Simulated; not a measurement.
# GaSi2H5 at 2 levels of theory: results, times and hardware

GaSi2H5 (SMILES [SiH3][SiH-][GaH+]) has 8 atoms, and is taken here as neutral and with spin multiplicity 1. A run at the r²SCAN-D4/def2-SVP level (93 basis functions) finished in 6.0 s, on 1 thread of an AMD EPYC (Zen 3). Every run below took under ten seconds.

Neighbour distances: Ga–Si 2.49 Å, Si–Si 2.36 Å, Ga–H 1.85 Å, Si–H 1.47 to 1.54 Å. Single points, computed with an electronic-structure code. Each one ran with 1 thread of an AMD EPYC (Zen 3).

| Method | Basis | Energy (hartree) | HOMO–LUMO gap (eV) | Wall time | Notes |
| --- | --- | --- | --- | --- | --- |
| r²SCAN-D4 | def2-SVP (93 functions) | −2506.27735 | 2.61 | 6.0 s | no search from other starts |
| HF | STO-3G (41 functions) | −2474.83299 | – | 6.6 s |  |

No ratio is drawn from the two times, since the runs differ in settings. A busy host probably lengthened the run of HF/STO-3G.

The r²SCAN-D4/def2-SVP run was launched with `dft run input.yaml --threads 1 --pin off --max-ram 2610MiB --events-out events.jsonl --progress --plain --runs-dir runs`.

Times are wall-clock times, each measured once on a shared host, where other jobs can slow it. The program was a development build of December 2026, and later builds may differ in speed. Unless noted, its times include a search for a lower state from other starts. Results belong to these settings; their convergence is not shown here.
